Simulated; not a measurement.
The cost of calculations on AgBGeSiH

AgBGeSiH has 5 atoms, and is taken here as neutral and with spin multiplicity 2. A run at the r²SCAN-D4/def2-SVP level (100 basis functions) needed 1.4 s, on 2 threads of an AMD EPYC 9R45 (Zen 5).

Neighbour distances: B–Ge 1.93 Å, B–Si 1.89 Å, B–H 1.18 Å. No bond of normal length joins Ag and BGeSiH, which come within 376.44 Å. Single points, run with an electronic-structure code. Settings: unrestricted. Hardware for each run: 2 threads of an AMD EPYC 9R45 (Zen 5).

Method     Basis                     Energy (hartree)  Wall time  Notes
r²SCAN-D4  def2-SVP (100 functions)  −2538.38384       1.4 s      no search from other starts; core potential
HF         STO-3G (60 functions)     −7508.67769       16 s

No ratio is drawn from the two times, since the runs differ in settings. ⟨S²⟩ of the unrestricted determinant reaches 1.70, against 0.75 for a pure spin state.

The r²SCAN-D4/def2-SVP run was launched with:
    dft run input.yaml --threads 2 --pin off --max-ram 4350MiB --events-out events.jsonl --progress --plain --runs-dir runs

Times are wall-clock times, each measured once on a host shared with other jobs, which makes it rough. The times of the program are those of a development build of December 2026. Unless noted, its times include a search for a lower state from other starts. Results belong to these settings; their convergence is not shown here.
